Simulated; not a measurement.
# How long does r²SCAN take for Ag3Se2I2?

The system is a crystal of composition Ag3Se2I2. A run at the r²SCAN level (7 atoms, 8×8×6 k mesh) took 2.2 min, on 1 thread of an Intel Xeon Platinum 8488C (Sapphire Rapids). Every run below took under five minutes.

Cell: 7 atoms, space group C2/m, edges of 7.706, 7.706 and 6.558 Å, angles of 107.7°, 107.7° and 31.5°, 27.60 Å³ per atom. Single points with forces and stress, run with an electronic-structure code. Settings: an 8×8×6 k mesh; no spin polarisation. Hardware for each run: 1 thread of an Intel Xeon Platinum 8488C (Sapphire Rapids).

| Method | Basis | Gap (eV) | Pressure (GPa) | Largest force (eV/Å) | Wall time | Notes |
| --- | --- | --- | --- | --- | --- | --- |
| PBE | PAW, 420 eV | none | 0.0 | 0.011 | 4.8 min | also bands on a path, DOS, Bader charges, populations and fields on a grid |
| r²SCAN | PAW, 500 eV | none | −1.0 | 0.320 | 2.2 min |  |

No ratio is drawn from the two times, since the runs differ in settings.

The r²SCAN run was launched with `dft run input.yaml --threads 1 --pin off --max-ram 2560MiB --backend cpu --events-out ev --progress --plain --runs-dir out`.

Each time is the wall time of a single run on a host shared with other jobs, which makes it rough. The times of the program are those of a development build of December 2026. Results belong to these settings; their convergence is not shown here.
